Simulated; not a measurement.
# What PBE and RPA@PBE cost for Au2Sn

Au2Sn has 3 atoms, and is taken here as neutral and with spin multiplicity 3, which need not be its ground state. A run at the RPA@PBE/def2-TZVP level (130 basis functions) needed 4.7 s, on 4 threads of an Arm Neoverse V2, building on an earlier run. Every run below took under ten seconds.

Neighbour distances: Au–Sn 2.58 Å. Single points, run with an electronic-structure code. Settings: def2-TZVP (130 functions); unrestricted; no search from other starts; core potential; started from an earlier run. Each one ran with 4 threads of an Arm Neoverse V2.

| Method | Energy (hartree) | Correlation energy (hartree) | Wall time | Notes |
| --- | --- | --- | --- | --- |
| BLYP-D4 | −485.75062 | – | 2.6 s |  |
| PBE-D4 | −485.90498 | – | 2.2 s |  |
| B97M-V | −485.77550 | – | 8.5 s |  |
| r²SCAN-D4 | −486.01114 | – | 5.0 s |  |
| PBE0-D4 | −485.81051 | – | 3.4 s |  |
| ωB97X-V | −485.69421 | – | 9.0 s |  |
| B2PLYP | −485.21086 | – | 4.5 s | 4 frozen orbitals |
| RPA@PBE | −484.39389 | −1.48136 | 4.7 s | 4 frozen orbitals |

No ratio to PBE-D4 is drawn for the higher levels, because of a start from an earlier run.

The RPA@PBE run was launched with `dft run in.yaml --threads 4 --pin off --events-out ev --progress --plain --max-ram 3916MiB`.

Times are wall-clock times, each measured once on a shared host, where other jobs can slow it. The program was a development build of December 2026, and later builds may differ in speed. Results belong to these settings; their convergence is not shown here.
